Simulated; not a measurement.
The cost of calculations on Mg8Al16O31I

The system is a supercell of composition Mg8Al16O31I with a charge of +1 per cell. A run at the HSE06 level (56 atoms, 1×1×1 shifted k mesh) finished in 25 s, on one NVIDIA H100 GPU and 2 threads of an AMD EPYC 7R13 (Zen 3).

Cell: 56 atoms, edges of 8.106 Å, angles of 90°, 9.51 Å³ per atom. Single point with forces, populations and analysis of states, computed with an electronic-structure code. Settings: plane waves to 420 eV with PAW; a 1×1×1 shifted k mesh; no spin polarisation; symmetry off. HSE06 took 25 s on one NVIDIA H100 GPU and 2 threads of an AMD EPYC 7R13 (Zen 3). Result: gap 6.92 eV, largest force 0.247 eV/Å.

Starting cell: 56 atoms, edges of 8.106 Å, angles of 90°, 9.51 Å³ per atom. Its atoms' positions may differ from those above. Relaxation of the atoms, run with an electronic-structure code. Further output: populations. Settings: plane waves to 420 eV with PAW; a 1×1×1 shifted k mesh; no spin polarisation; symmetry off. PBEsol took 28 s on one NVIDIA H100 GPU and 2 threads of an AMD EPYC 7R13 (Zen 3). Result: gap 5.24 eV.

The HSE06 run was launched with:
    dft run in.yaml --threads 2 --pin off --max-ram 30400MiB --runs-dir r --events-out ev --progress --plain --backend cuda --devices 0, --max-vram 18GiB

Each time is the wall time of a single run on a host shared with other jobs, which makes it rough. Other jobs may have used the GPU too. The program was a development build of December 2026, and later builds may differ in speed. Gaps lie between the cell's highest filled and lowest empty level on the k mesh. The 1×1×1 mesh is coarse, and a denser one would cost more. Results belong to these settings; their convergence is not shown here.
